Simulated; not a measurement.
# How long does CCSD(T) take for GaH4?

GaH4 has 5 atoms, and is taken here with a charge of +1 and with spin multiplicity 5, which need not be its ground state. A run at the CCSD(T)/def2-QZVPP level (209 basis functions) finished in 11 min, on 1 thread of an Arm Neoverse N1.

Neighbour distances: Ga–H 1.64 Å. Single points, computed with an electronic-structure code.

| Method | Basis | Energy (hartree) | Correlation energy (hartree) | Wall time | Hardware | Notes |
| --- | --- | --- | --- | --- | --- | --- |
| PBE | aug-cc-pVDZ (72 functions) | −1926.16151 | – | 6.5 s | 1 thread, AMD EPYC 7R13 (Zen 3) | unrestricted |
| r²SCAN | aug-cc-pVDZ (72 functions) | −1926.44655 | – | 7.5 s | 1 thread, AMD EPYC 7R13 (Zen 3) | unrestricted |
| HF | aug-cc-pVDZ (72 functions) | −1924.80919 | – | 4.0 s | 1 thread, AMD EPYC 7R13 (Zen 3) | unrestricted |
| B3LYP | aug-cc-pVDZ (72 functions) | −1926.50735 | – | 2.5 s | 1 thread, AMD EPYC 7R13 (Zen 3) | unrestricted |
| HSE06 | aug-cc-pVDZ (72 functions) | −1926.19664 | – | 2.3 s | 1 thread, AMD EPYC 7R13 (Zen 3) | unrestricted |
| PBE0 | aug-cc-pVDZ (72 functions) | −1926.19737 | – | 2.2 s | 1 thread, AMD EPYC 7R13 (Zen 3) | unrestricted |
| B2PLYP | aug-cc-pVDZ (72 functions) | −1926.01925 | – | 4.3 s | 1 thread, AMD EPYC 7R13 (Zen 3) | 14 frozen orbitals; unrestricted |
| MP2 | cc-pVDZ (47 functions) | −1924.88116 | −0.07644 | 3.4 s | 1 thread, Arm Neoverse V1 | no frozen orbitals; unrestricted |
| RPA@PBE | aug-cc-pVDZ (72 functions) | −1924.95407 | −0.17296 | 4.1 s | 1 thread, AMD EPYC 7R13 (Zen 3) | 14 frozen orbitals; unrestricted |
| CCSD(T) | aug-cc-pVDZ (72 functions) | −1924.88949 | −0.08792 | 9.0 s | 1 thread, AMD EPYC 7R13 (Zen 3) | 14 frozen orbitals; restricted open-shell |
| CCSD(T) | def2-QZVPP (209 functions) | −1924.97588 | −0.09851 | 11 min | 1 thread, Arm Neoverse N1 | 14 frozen orbitals; restricted open-shell |
| CCSDT | def2-SVP (52 functions) | −1924.66246 | −0.08401 | 31 s | 1 thread, Arm Neoverse V1 | 14 frozen orbitals; restricted open-shell; also forces |
| CCSDT(Q) | aug-cc-pVDZ (72 functions) | −1924.89048 | −0.08891 | 11 s | 1 × NVIDIA H100 + 2 threads, AMD EPYC 7R13 (Zen 3) | 14 frozen orbitals; restricted open-shell |
| full CI | cc-pVDZ (47 functions) | −1924.88160 | – | 2.1 min | 1 thread, Arm Neoverse V1 | 14 frozen orbitals; restricted open-shell |

No ratio to PBE/aug-cc-pVDZ is drawn for the higher levels, because of different hardware or settings or searches for a lower state. CCSDT(Q)/aug-cc-pVDZ lies 0.99 millihartree below CCSD(T)/aug-cc-pVDZ.

The CCSD(T)/def2-QZVPP run was launched with `dft run in.yaml --threads 1 --pin off --events-out ev --progress --plain --max-ram 2393MiB`.

Times are wall-clock times, each measured once on a host shared with other jobs, which makes it rough. Other jobs may have used the GPU too. The program was a development build of December 2026, and later builds may differ in speed. Unless noted, its times include a search for a lower state from other starts. The results hold for the settings shown, and need not be converged.
